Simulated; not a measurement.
# CH4GaO at 3 levels of theory: results, times and hardware

CH4GaO has 7 atoms, and is taken here as neutral and with spin multiplicity 2. A geometry optimisation at the r²SCAN0-D4/def2-TZVP level (134 basis functions) took 3.1 min, on 1 thread of an Intel Xeon 6975P-C (Granite Rapids). Every run below took under five minutes.

Neighbour distances: Ga–O 1.81 Å, Ga–C 2.00 Å, O–H 0.97 Å, C–H 1.10 Å. Single points, computed with an electronic-structure code. Settings: def2-SVP (80 functions); unrestricted. Each run used 1 thread of an Arm Neoverse V2.
- PBE: 2.8 s; energy −2039.82054 hartree
- HF: 1.3 s; energy −2037.97264 hartree

No ratio is drawn from the two times, because of searches for a lower state.

Neighbour distances at the start: Ga–O 1.83 Å, Ga–C 2.03 Å, O–H 0.98 Å, C–H 1.11 Å. Geometry optimisation, run with an electronic-structure code. Settings: def2-TZVP (134 functions); unrestricted. r²SCAN0-D4 took 3.1 min on 1 thread of an Intel Xeon 6975P-C (Granite Rapids). Result: energy −2040.52120 hartree, dipole 2.13 D.

The r²SCAN0-D4/def2-TZVP run was launched with `dft run input.yaml --threads 1 --pin off --max-ram 2560MiB --backend cpu --events-out ev --progress --plain --runs-dir out`.

Each time is the wall time of a single run on a host shared with other jobs, which makes it rough. The program was a development build of December 2026, and later builds may differ in speed. Unless noted, its times include a search for a lower state from other starts. Results belong to these settings; their convergence is not shown here.
